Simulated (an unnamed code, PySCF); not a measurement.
# C6H7N at 13 levels of theory: results, times and hardware

C6H7N (SMILES Cc1cccnc1) has 14 atoms, and is taken here as neutral and with spin multiplicity 1. A run at the CCSD(T)/def2-TZVPP level (315 basis functions) finished in 23 s in the unnamed code, on one NVIDIA H100 GPU and 2 threads of an AMD EPYC 7R13 (Zen 3).

Neighbour distances: C–N 1.33 Å, C–C 1.38 to 1.50 Å, C–H 1.08 to 1.09 Å. Single points, computed with the unnamed code. Each one ran with one NVIDIA H100 GPU and 2 threads of an AMD EPYC 7R13 (Zen 3).

| Method | Basis | Energy (hartree) | Correlation energy (hartree) | HOMO–LUMO gap (eV) | Dipole (D) | Wall time | Notes |
| --- | --- | --- | --- | --- | --- | --- | --- |
| LDA | def2-TZVPP (315 functions) | −285.10757 | – | 3.88 | – | 14 s |  |
| revPBE-D4 | def2-TZVPP (315 functions) | −287.66860 | – | 4.07 | – | 15 s |  |
| B97M-V | def2-TZVPP (315 functions) | −287.71230 | – | 4.78 | – | 17 s |  |
| r²SCAN-D4 | def2-TZVPP (315 functions) | −287.54081 | – | 4.51 | 2.47 | 19 s | also forces |
| BHLYP-D4 | def2-TZVPP (315 functions) | −287.54321 | – | 8.37 | – | 17 s |  |
| HSE06-D4 | def2-TZVPP (315 functions) | −287.35476 | – | 5.73 | – | 39 s |  |
| PBE0-D4 | def2-TZVPP (315 functions) | −287.37173 | – | 6.52 | – | 16 s |  |
| PBE-QIDH | def2-TZVPP (315 functions) | −287.31292 | – | – | – | 19 s | 7 frozen orbitals |
| MP2 | def2-QZVPP (609 functions) | −287.07893 | −1.23071 | – | – | 21 s | 7 frozen orbitals |
| RPA@PBE | def2-TZVPP (315 functions) | −287.61138 | −1.83633 | – | – | 9.5 s | 7 frozen orbitals |
| CCSD(T) | def2-TZVPP (315 functions) | −287.08092 | −1.24485 | – | – | 23 s | 7 frozen orbitals |

No ratio to LDA/def2-TZVPP is drawn for the higher levels, because of different settings or a GPU on a shared host. A busy host probably lengthened these runs.

Neighbour distances: C–N 1.33 Å, C–C 1.38 to 1.50 Å, C–H 1.08 to 1.09 Å. NMR calculations, run with PySCF 2.14.0 (with in-house routines). Settings: pcSseg-2 (350 functions); density fitting. Each run used 1 thread of an Intel Xeon 6975P-C (Granite Rapids).

| Method | Mean C shielding (ppm) | Mean H shielding (ppm) | HOMO–LUMO gap (eV) |
| --- | --- | --- | --- |
| KT3 | 66.4 | 26.11 | 4.32 |
| ωB97X-D | 58.2 | 25.92 | 10.06 |

On like hardware and at like settings, ωB97X-D took about as long as KT3.

The CCSD(T)/def2-TZVPP run was launched with `dft run in.yaml --threads 2 --pin off --events-out ev --progress --plain --max-ram 32768MiB --backend cuda --devices 0, --max-vram 18GiB`.

Times are wall-clock times, each measured once on a shared host, where other jobs can slow it. Other jobs may have used the GPU too. The unnamed code was a development build of December 2026, and later builds may differ in speed. Unless noted, its times include a search for a lower state from other starts. Results belong to these settings; their convergence is not shown here.
